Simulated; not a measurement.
The cost of calculations on CaZnTe2

The system is a crystal of composition CaZnTe2. A run at the HSE06 level (4 atoms, 4×4×4 k mesh) finished in 2.7 min, on 4 threads of an Arm Neoverse N1. Every run below took under five minutes.

Cell: 4 atoms, space group R-3m, edges of 7.461 Å, angles of 33.1°, 27.56 Å³ per atom. Single points with forces, stress and bands on a path, computed with an electronic-structure code. Settings: an 8×8×8 k mesh; no spin polarisation. Each one ran with 4 threads of an Arm Neoverse V1.

Method  Basis        Gap (eV)  Pressure (GPa)  Wall time  Notes
PBE     PAW, 420 eV  0.39      1.4             5.3 s      also fields on a grid
r²SCAN  PAW, 500 eV  0.78      0.8             12 s

No cost ratio is given, since the runs differ in settings.

Another cell: 4 atoms, space group R-3m, edges of 7.500 Å, angles of 33.1°, 28.00 Å³ per atom. Single point with forces, stress and bands on a path, computed with an electronic-structure code. Settings: plane waves to 420 eV with PAW; a 4×4×4 k mesh; no spin polarisation. HSE06 took 2.7 min on 4 threads of an Arm Neoverse N1. Result: gap 1.13 eV, pressure 0.1 GPa, largest force 0.024 eV/Å.

The HSE06 run was launched with:
    dft run input.yaml --threads 4 --pin off --max-ram 3686MiB --backend cpu --events-out ev --progress --plain --runs-dir out

Each time is the wall time of a single run on a host shared with other jobs, which makes it rough. The times of the program are those of a development build of December 2026. Gaps are read on the k mesh, which can miss the band edges. The results hold for the settings shown, and need not be converged.
